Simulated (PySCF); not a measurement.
Timings for C10H17N5O2: PBE, B3LYP and more

C10H17N5O2 (SMILES CNC(=O)n1cnc(C(=O)NC(C)(C)C)c1N) has 34 atoms, and is taken here as neutral and with spin multiplicity 1. An NMR calculation at the B3LYP/pcSseg-1 level (374 basis functions) needed 8.9 min in PySCF, on 1 thread of an Intel Xeon Platinum 8259CL (Cascade Lake).

Neighbour distances include: C–O 1.21 to 1.23 Å, C–N 1.29 to 1.46 Å, C–C 1.39 to 1.53 Å, N–H 1.01 Å. NMR calculations, run with PySCF 2.14.0 (with in-house routines). Settings: pcSseg-1 (374 functions); density fitting. Each one ran with 1 thread of an Intel Xeon Platinum 8259CL (Cascade Lake).

Method  Mean C shielding (ppm)  Mean H shielding (ppm)  HOMO–LUMO gap (eV)  Wall time
PBE     96.1                    28.37                   3.26                15 min
B3LYP   93.1                    28.56                   4.80                8.9 min
PBE0    99.0                    28.45                   5.21                7.2 min

No ratio to PBE is drawn for B3LYP or PBE0, because of possibly different loads on the hosts. A busy host probably lengthened the runs of PBE, B3LYP and PBE0.

Each time is the wall time of a single run on a shared host, where other jobs can slow it. Results belong to these settings; their convergence is not shown here.
